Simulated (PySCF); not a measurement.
# C3H10N2Si2 at 2 levels of theory: results, times and hardware

C3H10N2Si2 (SMILES C#CCN[SiH](N)[SiH3]) has 17 atoms, and is taken here as neutral and with spin multiplicity 1. An NMR calculation at the PBE0/pcSseg-1 level (183 basis functions) needed 27 s in PySCF, on 1 thread of an Arm Neoverse V1.

Neighbour distances include: Si–Si 2.31 Å, Si–N 1.73 Å, C–N 1.45 Å, C–C 1.20 to 1.45 Å. NMR calculations, computed with PySCF 2.14.0 (with in-house routines). Settings: density fitting. Each one ran with 1 thread of an Arm Neoverse V1.

| Method | Basis | Mean C shielding (ppm) | Mean H shielding (ppm) | HOMO–LUMO gap (eV) | Wall time | Notes |
| --- | --- | --- | --- | --- | --- | --- |
| LC-ωPBE | def2-SVP (156 functions) | 136.5 | 29.54 | 11.88 | 33 s |  |
| PBE0 | pcSseg-1 (183 functions) | 119.2 | 29.14 | 6.95 | 27 s | also field gradients |

No ratio is drawn from the two times, since the runs differ in settings.

Each time is the wall time of a single run on a shared host, where other jobs can slow it. The results hold for the settings shown, and need not be converged.
